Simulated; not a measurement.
# Timings for CH2AlF2: PBE and B3LYP

CH2AlF2 has 6 atoms, and is taken here with a charge of +1 and with spin multiplicity 1. A geometry optimisation at the B3LYP-D4/STO-3G level (26 basis functions) took 13 s, on 1 thread of an Arm Neoverse V2. Every run below took under a minute.

Neighbour distances at the start: Al–F 1.62 Å, Al–C 2.05 Å, Al–H 1.54 Å, C–H 1.10 Å. Geometry optimisation, computed with an electronic-structure code. Settings: STO-3G (26 functions). B3LYP-D4 took 13 s on 1 thread of an Arm Neoverse V2. Result: energy −474.81599 hartree.

Neighbour distances at the start: Al–F 1.61 Å, Al–C 2.04 Å, Al–H 1.52 Å, C–H 1.10 Å. Geometry optimisation, run with an electronic-structure code. Settings: def2-SVP (70 functions). PBE-D4 took 15 s on 2 threads of an Arm Neoverse V1. Result: energy −480.40610 hartree.

The B3LYP-D4/STO-3G run was launched with `dft run input.yaml --threads 1 --pin off --max-ram 2048MiB --backend cpu --events-out ev --progress --plain --runs-dir out`.

Each time is the wall time of a single run on a shared host, where other jobs can slow it. The times of the program are those of a development build of December 2026. Unless noted, its times include a search for a lower state from other starts. The results hold for the settings shown, and need not be converged.
